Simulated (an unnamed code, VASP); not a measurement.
# What PBE cost for Hf2CuSb3

The system is a crystal of composition Hf2CuSb3.

Starting cell: 6 atoms, space group P-4m2, edges of 3.922, 3.922 and 8.595 Å, angles of 90°, 22.03 Å³ per atom. Relaxations of cell and atoms, computed with the unnamed code. Settings: no spin polarisation.
- PBE (plane waves to 420 eV with PAW (an earlier set); 8×8×4 mesh): 45 s on 2 threads of an AMD EPYC 9R45 (Zen 5); relaxed volume 21.99 Å³/atom, no gap
- PBEsol (plane waves to 420 eV with PAW (an earlier set); 8×8×4 mesh): 47 s on 2 threads of an AMD EPYC 9R45 (Zen 5); relaxed volume 21.05 Å³/atom, no gap
- r²SCAN (plane waves to 500 eV with PAW (an earlier set); 8×8×4 mesh): 82 s on 2 threads of an AMD EPYC 9R45 (Zen 5); relaxed volume 21.70 Å³/atom, no gap
- r²SCAN (plane waves to 500 eV with PAW; 10×10×4 mesh): 12 min on 1 thread of an Arm Neoverse V2; relaxed volume 21.72 Å³/atom, no gap

No ratio to PBE is drawn for r²SCAN (8×8×4 mesh) or r²SCAN (10×10×4 mesh), since the runs differ in hardware or settings.

Another cell: 6 atoms, space group P-4m2, edges of 3.897, 3.897 and 8.559 Å, angles of 90°, 21.66 Å³ per atom. Single point with forces and stress, computed with VASP 6.6.1. Settings: plane waves to 520 eV with PAW (Cu, Hf_pv, Sb); a 4×4×2 k mesh; no spin polarisation; HSE06 with 4 MPI ranks on an Intel Xeon Platinum 8375C (Ice Lake). Result: no gap, pressure −1.4 GPa, largest force 0.420 eV/Å.

HSE06 includes a first step with PBE.

Each step of the HSE06 run was launched with `mpirun -np 4 vasp_std > vasp.out`.

Each time is the wall time of a single run on a host shared with other jobs, which makes it rough. The times of the unnamed code are those of a development build of December 2026. Results belong to these settings; their convergence is not shown here.
